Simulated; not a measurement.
# The cost of calculations on VPO4

The system is a crystal of composition VPO4. A run at the r²SCAN+U level (12 atoms, 5×5×4 k mesh) took 16 s, on 4 threads of an Intel Xeon Platinum 8488C (Sapphire Rapids).

Cell: 12 atoms, space group Cmcm, edges of 4.685, 4.685 and 6.285 Å, angles of 90°, 90° and 112.1°, 10.65 Å³ per atom. Single points with forces and stress, computed with an electronic-structure code. Settings: no spin polarisation.

| Method | Basis | k mesh | Gap (eV) | Pressure (GPa) | Largest force (eV/Å) | Wall time | Hardware | Notes |
| --- | --- | --- | --- | --- | --- | --- | --- | --- |
| PBE | PAW, 420 eV | 6×6×4 | none | 4.7 | 1.154 | 27 s | 1 thread, Intel Xeon Platinum 8259CL (Cascade Lake) | also populations and field gradients |
| r²SCAN+U | PAW (an earlier set), 500 eV | 5×5×4 | 0.09 | −0.4 | 1.375 | 16 s | 4 threads, Intel Xeon Platinum 8488C (Sapphire Rapids) | U = 1 eV on V |

No cost ratio is given, since the runs differ in hardware and settings. The forces show that the atoms are well away from equilibrium.

The r²SCAN+U run was launched with `dft run input.yaml --threads 4 --pin off --max-ram 10240MiB --backend cpu --events-out ev --progress --plain --runs-dir out`.

Times are wall-clock times, each measured once on a host shared with other jobs, which makes it rough. The times of the program are those of a development build of December 2026. Gaps are read on the k mesh, which can miss the band edges. Results belong to these settings; their convergence is not shown here.
